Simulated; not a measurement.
Mo3N3: results and run times by method

Mo3N3 has 6 atoms, and is taken here as neutral and with spin multiplicity 2. A run at the CCSD(T)/def2-SVP level (135 basis functions) finished in 8.8 min, on 4 threads of an Arm Neoverse V1, building on an earlier run. Every run below took under ten minutes.

Neighbour distances: Mo–Mo 2.14 to 2.75 Å, Mo–N 1.75 to 2.54 Å, N–N 1.29 Å. Single points, run with an electronic-structure code. Settings: unrestricted; no search from other starts; core potential; started from an earlier run. Each one ran with 4 threads of an Arm Neoverse V1.

Method     Basis                      Energy (hartree)  Correlation energy (hartree)  Dipole (D)  Wall time  Notes
LDA        def2-TZVP (213 functions)  −367.30178        –                             –           9.5 s
PBE-D4     def2-TZVP (213 functions)  −368.85231        –                             1.98        21 s       also forces
r²SCAN-D4  def2-TZVP (213 functions)  −368.92174        –                             –           54 s
PBE0-D4    def2-TZVP (213 functions)  −368.65094        –                             –           32 s
PBE-QIDH   def2-TZVP (213 functions)  −368.32866        –                             –           34 s       3 frozen orbitals
CCSD(T)    def2-SVP (135 functions)   −367.17014        −1.62052                      –           8.8 min    3 frozen orbitals

No ratio to PBE-D4/def2-TZVP is drawn for the higher levels, since the runs differ in settings. ⟨S²⟩ of the unrestricted determinant reaches 5.01, against 0.75 for a pure spin state. The T1 diagnostic reaches 0.095, so coupled cluster is less dependable here than usual.

The CCSD(T)/def2-SVP run was launched with:
    dft run in.yaml --threads 4 --pin off --events-out ev --progress --plain --max-ram 4787MiB

Times are wall-clock times, each measured once on a host shared with other jobs, which makes it rough. The times of the program are those of a development build of December 2026. The results hold for the settings shown, and need not be converged.
